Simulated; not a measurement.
# The cost of calculations on In5

In5 has 5 atoms, and is taken here with a charge of −1 and with spin multiplicity 1. A run at the PBE0-D4/def2-TZVPD level (280 basis functions) finished in 10 s, on 4 threads of an Arm Neoverse V2.

Neighbour distances: In–In 2.88 to 2.95 Å. Single points, run with an electronic-structure code. Settings: def2-TZVPD (280 functions); no search from other starts; core potential. Hardware for each run: 4 threads of an Arm Neoverse V2.

| Method | Energy (hartree) | HOMO–LUMO gap (eV) | Wall time | Notes |
| --- | --- | --- | --- | --- |
| PBE-D4 | −950.91863 | 0.67 | 4.5 s | started from an earlier run |
| r²SCAN-D4 | −951.22828 | 0.83 | 9.0 s | started from an earlier run |
| PBE0-D4 | −950.88217 | 1.67 | 10 s |  |

No ratio to PBE-D4 is drawn for r²SCAN-D4 or PBE0-D4, because of different settings or a start from an earlier run.

The PBE0-D4 run was launched with `dft run in.yaml --threads 4 --pin off --events-out ev --progress --plain --max-ram 4787MiB`.

Times are wall-clock times, each measured once on a shared host, where other jobs can slow it. The times of the program are those of a development build of December 2026. Results belong to these settings; their convergence is not shown here.
